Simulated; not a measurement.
# How long does r²SCAN take for C3H5F3Se?

C3H5F3Se (SMILES C[Se]C(F)C(F)F) has 12 atoms, and is taken here as neutral and with spin multiplicity 1. A run at the r²SCAN-D4/def2-SVP level (141 basis functions) took 1.7 s, on 4 threads of an Arm Neoverse V2.

Neighbour distances: C–Se 1.95 to 1.98 Å, C–F 1.35 to 1.36 Å, C–C 1.52 Å, C–H 1.09 to 1.10 Å. Single points, computed with an electronic-structure code. Each run used 4 threads of an Arm Neoverse V2.

| Method | Basis | Energy (hartree) | Wall time | Notes |
| --- | --- | --- | --- | --- |
| r²SCAN-D4 | def2-SVP (141 functions) | −2817.57888 | 1.7 s | no search from other starts |
| HF | STO-3G (53 functions) | −2782.78991 | 0.20 s |  |

No ratio is drawn from the two times, since the runs differ in settings.

The r²SCAN-D4/def2-SVP run was launched with `dft run input.yaml --threads 4 --pin off --max-ram 7830MiB --events-out events.jsonl --progress --plain --runs-dir runs`.

Times are wall-clock times, each measured once on a host shared with other jobs, which makes it rough. The times of the program are those of a development build of December 2026. Unless noted, its times include a search for a lower state from other starts. The results hold for the settings shown, and need not be converged.
